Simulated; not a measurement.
How long does r²SCAN take for Ga2BOF?

Ga2BOF has 5 atoms, and is taken here as neutral and with spin multiplicity 1. A run at the r²SCAN-D4/def2-SVP level (106 basis functions) finished in 7.2 s, on 1 thread of an AMD EPYC (Zen 3). Every run below took under a minute.

Neighbour distances: Ga–F 1.84 Å, Ga–O 1.86 Å, B–O 1.25 Å. No bond of normal length joins GaBO and GaF, which come within 2.76 Å. Single points, run with an electronic-structure code. Each one ran with 1 thread of an AMD EPYC (Zen 3).

Method     Basis                     Energy (hartree)  HOMO–LUMO gap (eV)  Wall time  Notes
r²SCAN-D4  def2-SVP (106 functions)  −4048.93082       2.39                7.2 s      no search from other starts
HF         STO-3G (51 functions)     −3997.91533       –                   13 s

No ratio is drawn from the two times, since the runs differ in settings.

The r²SCAN-D4/def2-SVP run was launched with:
    dft run input.yaml --threads 1 --pin off --max-ram 2610MiB --events-out events.jsonl --progress --plain --runs-dir runs

Times are wall-clock times, each measured once on a shared host, where other jobs can slow it. The times of the program are those of a development build of December 2026. Unless noted, its times include a search for a lower state from other starts. Results belong to these settings; their convergence is not shown here.
